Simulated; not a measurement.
# The cost of calculations on NaCoO2

The system is a crystal of composition NaCoO2. A run at the HSE06 level (8 atoms, 6×6×2 k mesh) needed 63 s, on 4 threads of an Arm Neoverse V1.

Cell: 8 atoms, space group P6_3/mmc, edges of 2.876, 2.876 and 10.416 Å, angles of 90°, 90° and 120°, 9.33 Å³ per atom. Single points with forces, stress and bands on a path, computed with an electronic-structure code. Settings: no spin polarisation. Hardware for each run: 4 threads of an Arm Neoverse V1.

| Method | Basis | k mesh | Gap (eV) | Pressure (GPa) | Largest force (eV/Å) | Wall time | Notes |
| --- | --- | --- | --- | --- | --- | --- | --- |
| PBE | PAW, 420 eV | 12×12×4 | 0.93 | 6.3 | 0.055 | 5.0 s |  |
| r²SCAN | PAW, 500 eV | 12×12×4 | 1.73 | 0.0 | 0.001 | 7.6 s |  |
| HSE06 | PAW, 420 eV | 6×6×2 | 4.22 | −1.4 | 0.189 | 63 s | also fields on a grid |
| PBE0 | PAW, 420 eV | 6×6×2 | 5.01 | −1.5 | 0.192 | 62 s |  |

No ratio to PBE is drawn for r²SCAN, HSE06 or PBE0, since the runs differ in settings.

Starting cell: 8 atoms, space group P6_3/mmc, edges of 2.923, 2.923 and 10.483 Å, angles of 90°, 90° and 120°, 9.69 Å³ per atom. Relaxation of cell and atoms, computed with an electronic-structure code. Settings: plane waves to 500 eV with PAW; a 12×12×2 k mesh; no spin polarisation. r²SCAN took 19 s on 4 threads of an Arm Neoverse V1. Result: relaxed volume 9.33 Å³/atom, gap 1.73 eV.

The HSE06 run was launched with `dft run input.yaml --threads 4 --pin off --max-ram 5529MiB --backend cpu --events-out ev --progress --plain --runs-dir out`.

Times are wall-clock times, each measured once on a shared host, where other jobs can slow it. The program was a development build of December 2026, and later builds may differ in speed. Gaps are read on the k mesh, which can miss the band edges. The results hold for the settings shown, and need not be converged.
